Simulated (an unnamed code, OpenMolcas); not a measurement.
# C2H3FO at 2 levels of theory: results, times and hardware

C2H3FO has 7 atoms, and is taken here with a charge of −1 and with spin multiplicity 2. A run at the HSE06-D4/def2-TZVPP level (166 basis functions) needed 8.5 s in the unnamed code, on 4 threads of an Intel Xeon Platinum 8259CL (Cascade Lake).

Neighbour distances: C–F 1.35 Å, C–O 1.18 Å, C–C 1.49 Å, C–H 1.09 Å. Single point with forces, computed with the unnamed code. Settings: def2-TZVPP (166 functions); restricted open-shell. HSE06-D4 took 8.5 s on 4 threads of an Intel Xeon Platinum 8259CL (Cascade Lake). Result: energy −252.85203 hartree.

Another geometry was used too. Neighbour distances: C–F 1.37 Å, C–O 1.18 Å, C–C 1.48 Å, C–H 1.09 Å. Single point, run with OpenMolcas 26.06. Settings: def2-TZVPPD (205 functions); unrestricted; RICD fitting; RGE2 on 1 thread of an Arm Neoverse V1. Result: energy −252.21298 hartree.

The highest filled level lies above zero in at least one run, where the extra charge is then held only by the finite basis.

The HSE06-D4/def2-TZVPP run was launched with `dft run in.yaml --threads 4 --pin off --events-out ev --progress --plain --max-ram 10444MiB`.

Each time is the wall time of a single run on a host shared with other jobs, which makes it rough. The times of the unnamed code are those of a development build of December 2026. Unless noted, its times include a search for a lower state from other starts. The results hold for the settings shown, and need not be converged.
